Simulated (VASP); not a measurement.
# How long does r²SCAN take for OsRuIr?

The system is a crystal of composition OsRuIr. A run at the r²SCAN level (3 atoms, 12×12×5 k mesh) finished in 5.4 min in VASP, with 1 MPI rank on an AMD EPYC (Zen 5). Every run below took under ten minutes.

Cell: 3 atoms, space group P3m1, edges of 2.727, 2.727 and 6.674 Å, angles of 90°, 90° and 120°, 14.33 Å³ per atom. Single points with forces and stress, run with VASP 6.6.1. Settings: no spin polarisation.

| Method | Basis | k mesh | Gap (eV) | Pressure (GPa) | Largest force (eV/Å) | Wall time | Hardware | Notes |
| --- | --- | --- | --- | --- | --- | --- | --- | --- |
| PBE | PAW (Ir, Os, Ru_pv), 600 eV | 11×11×4 | none | −2.7 | 0.119 | 53 s | 1 MPI rank, Intel Xeon Platinum 8375C (Ice Lake) | also fields on a grid |
| PBEsol | PAW (Ir, Os, Ru_pv), 600 eV | 15×15×6 | none | −13.2 | 0.069 | 2.1 min | 1 MPI rank, AMD EPYC (Zen 5) |  |
| r²SCAN | PAW (Ir, Os, Ru_pv), 660 eV | 12×12×5 | none | −8.0 | 0.051 | 5.4 min | 1 MPI rank, AMD EPYC (Zen 5) | also fields on a grid |

No ratio to PBE is drawn for r²SCAN, since the runs differ in hardware and settings. The time of r²SCAN includes a first step with PBE, which took 78 s.

Each step of the r²SCAN run was launched with `mpirun -np 1 vasp_std > vasp.out`.

Times are wall-clock times, each measured once on a shared host, where other jobs can slow it. The results hold for the settings shown, and need not be converged.
